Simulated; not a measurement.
RbF2 at 9 levels of theory: results, times and hardware

RbF2 has 3 atoms, and is taken here with a charge of −1 and with spin multiplicity 5, which need not be its ground state. A run at the CCSD(T)/def2-TZVPPD level (120 basis functions) took 39 s, on 4 threads of an Intel Xeon at 2.5 GHz, building on an earlier run. Every run below took under five minutes.

No bond of normal length joins Rb, F and F, which come within 3.70 Å. Single points, computed with an electronic-structure code. Settings: unrestricted; no search from other starts; core potential; started from an earlier run. Hardware for each run: 4 threads of an Intel Xeon at 2.5 GHz.

Method     Basis                        Energy (hartree)  Correlation energy (hartree)  Wall time  Notes
BLYP-D4    def2-TZVPD (113 functions)   −223.56808        –                             9.6 s
PBE-D4     def2-TZVPD (113 functions)   −223.42202        –                             12 s
r²SCAN-D4  def2-TZVPD (113 functions)   −223.54797        –                             26 s
BHLYP-D4   def2-TZVPD (113 functions)   −223.52160        –                             47 s
HSE06-D4   def2-TZVPD (113 functions)   −223.42448        –                             7.0 s
ωB97M-V    def2-TZVPD (113 functions)   −223.49545        –                             2.9 min
MP2        def2-TZVPD (113 functions)   −223.08401        −0.46757                      30 s       2 frozen orbitals
RPA@PBE    def2-TZVPD (113 functions)   −223.40079        −0.80646                      20 s       2 frozen orbitals
CCSD(T)    def2-TZVPPD (120 functions)  −223.15663        −0.54018                      39 s       2 frozen orbitals

No ratio to PBE-D4/def2-TZVPD is drawn for the higher levels, because of different settings or a start from an earlier run. The highest filled level lies above zero in at least one run, where the extra charge is then held only by the finite basis.

The CCSD(T)/def2-TZVPPD run was launched with:
    dft run in.yaml --threads 4 --pin off --events-out ev --progress --plain --max-ram 3916MiB

Each time is the wall time of a single run on a host shared with other jobs, which makes it rough. The program was a development build of December 2026, and later builds may differ in speed. Results belong to these settings; their convergence is not shown here.
